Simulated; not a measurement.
Ta2SnSb4: results and run times by method

The system is a crystal of composition Ta2SnSb4. A relaxation of cell and atoms at the r²SCAN+rVV10 level (7 atoms, 4×4×6 k mesh) took 1.7 min, on 4 threads of an Arm Neoverse V2.

Starting cell: 7 atoms, space group Cmmm, edges of 6.789, 6.789 and 4.012 Å, angles of 90°, 90° and 111.6°, 24.56 Å³ per atom. Relaxation of cell and atoms, computed with an electronic-structure code. Settings: plane waves to 500 eV with PAW; a 4×4×6 k mesh; no spin polarisation. r²SCAN+rVV10 took 1.7 min on 4 threads of an Arm Neoverse V2. Result: relaxed volume 25.14 Å³/atom, no gap.

Starting cell: 7 atoms, space group P1, edges of 6.841, 6.770 and 4.011 Å, angles of 90.1°, 89.9° and 110.4°, 24.87 Å³ per atom. Relaxation of cell and atoms, run with an electronic-structure code. Settings: plane waves to 420 eV with PAW; a 4×4×4 k mesh; no spin polarisation. PBEsol took 2.1 min on 4 threads of an Arm Neoverse V2. Result: relaxed volume 23.40 Å³/atom, no gap.

The r²SCAN+rVV10 run was launched with:
    dft run input.yaml --threads 4 --pin off --max-ram 4608MiB --backend cpu --events-out ev --progress --plain --runs-dir out

Each time is the wall time of a single run on a shared host, where other jobs can slow it. The times of the program are those of a development build of December 2026. The results hold for the settings shown, and need not be converged.
